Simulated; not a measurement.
# What PBE and full CI cost for InH3

InH3 has 4 atoms, and is taken here as neutral and with spin multiplicity 3, which need not be its ground state. A run at the full CI/def2-SVP level (41 basis functions) needed 2.1 min, on 1 thread of an AMD EPYC.

Neighbour distances: In–H 1.76 Å, H–H 0.77 Å. No bond of normal length joins InH and H2, which come within 2.40 Å. The geometry need not be a minimum. Single points, run with an electronic-structure code. Settings: core potential.

| Method | Basis | Energy (hartree) | Correlation energy (hartree) | Wall time | Hardware | Notes |
| --- | --- | --- | --- | --- | --- | --- |
| LDA | def2-TZVPP (92 functions) | −191.45095 | – | 1.8 s | 1 thread, Intel Xeon at 2.5 GHz | unrestricted |
| PBE | def2-TZVPP (92 functions) | −191.81009 | – | 3.5 s | 1 thread, Intel Xeon at 2.5 GHz | unrestricted |
| r²SCAN | def2-TZVPP (92 functions) | −191.88755 | – | 6.0 s | 1 thread, Intel Xeon at 2.5 GHz | unrestricted |
| HF | def2-TZVPP (92 functions) | −190.85711 | – | 2.0 s | 1 thread, Intel Xeon at 2.5 GHz | unrestricted |
| HSE06 | def2-TZVPP (92 functions) | −191.80995 | – | 4.8 s | 1 thread, Intel Xeon at 2.5 GHz | unrestricted |
| PBE0 | def2-TZVPP (92 functions) | −191.81176 | – | 4.2 s | 1 thread, Intel Xeon at 2.5 GHz | unrestricted |
| ωB97M-V | def2-TZVPP (92 functions) | −191.74347 | – | 15 s | 1 thread, Intel Xeon at 2.5 GHz | unrestricted |
| B2PLYP | def2-TZVPP (92 functions) | −191.52579 | – | 7.5 s | 1 thread, Intel Xeon at 2.5 GHz | 9 frozen orbitals; unrestricted |
| MP2 | def2-SVP (41 functions) | −190.90769 | −0.06052 | 1.1 s | 1 thread, Intel Xeon at 2.5 GHz | 9 frozen orbitals; unrestricted |
| RPA@PBE | def2-TZVPP (92 functions) | −191.02517 | −0.19354 | 6.5 s | 1 thread, Intel Xeon at 2.5 GHz | 9 frozen orbitals; unrestricted |
| MRCISD+Q(4,4) | def2-SVP (41 functions) | −190.92974 | – | 6.5 s | 1 thread, AMD EPYC | frozen core; restricted open-shell |
| CCSD(T) | def2-TZVPP (92 functions) | −190.95282 | −0.09570 | 13 s | 1 thread, Intel Xeon at 2.5 GHz | 9 frozen orbitals; unrestricted |
| CCSDT(Q) | def2-TZVPP (92 functions) | −190.95335 | −0.09624 | 2.9 min | 1 thread, Intel Xeon at 2.5 GHz | 9 frozen orbitals; unrestricted |
| full CI | def2-SVP (41 functions) | −190.92914 | – | 2.1 min | 1 thread, AMD EPYC | 9 frozen orbitals; restricted open-shell |

No ratio to PBE/def2-TZVPP is drawn for the higher levels, because of different hardware or settings or searches for a lower state. CCSDT(Q)/def2-TZVPP lies 0.53 millihartree below CCSD(T)/def2-TZVPP.

The full CI/def2-SVP run was launched with `dft run in.yaml --threads 1 --pin off --events-out ev --progress --plain --max-ram 2393MiB`.

Times are wall-clock times, each measured once on a shared host, where other jobs can slow it. The times of the program are those of a development build of December 2026. Unless noted, its times include a search for a lower state from other starts. The results hold for the settings shown, and need not be converged.
